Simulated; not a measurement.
# What PBE and CCSD(T) cost for BSiH4Cl

BSiH4Cl has 7 atoms, and is taken here as neutral and with spin multiplicity 1. A run at the CCSD(T)/def2-TZVPP level (171 basis functions) needed 12 s, on 2 threads of an Intel Xeon 6975P-C (Granite Rapids). Every run below took under a minute.

Neighbour distances include: Si–Cl 2.37 Å, B–Cl 1.94 Å, B–Si 1.87 Å, Si–H 1.77 Å. No bond of normal length joins BSiH2Cl and H2, which come within 3.06 Å. Single points, run with an electronic-structure code. Settings: def2-TZVPP (171 functions). Hardware for each run: 2 threads of an Intel Xeon 6975P-C (Granite Rapids).

| Method | Energy (hartree) | Correlation energy (hartree) | HOMO–LUMO gap (eV) | Wall time | Notes |
| --- | --- | --- | --- | --- | --- |
| PBE-D4 | −776.52345 | – | – | 1.1 s |  |
| r²SCAN-D4 | −776.82283 | – | – | 2.0 s |  |
| B3LYP-D4 | −776.95450 | – | – | 1.8 s |  |
| PBE0-D4 | −776.59149 | – | 4.85 | 1.6 s |  |
| ωB97M-V | −776.83464 | – | – | 4.2 s |  |
| CCSD(T) | −775.89095 | −0.51052 | – | 12 s | 11 frozen orbitals |

With matching settings and hardware, r²SCAN-D4 took about 1.7 times as long as PBE-D4, ωB97M-V about 3.6 times and CCSD(T) about 10 times.

The CCSD(T) run was launched with `dft run in.yaml --threads 2 --pin off --events-out ev --progress --plain --max-ram 4352MiB`.

Each time is the wall time of a single run on a shared host, where other jobs can slow it. The times of the program are those of a development build of December 2026. Unless noted, its times include a search for a lower state from other starts. The results hold for the settings shown, and need not be converged.
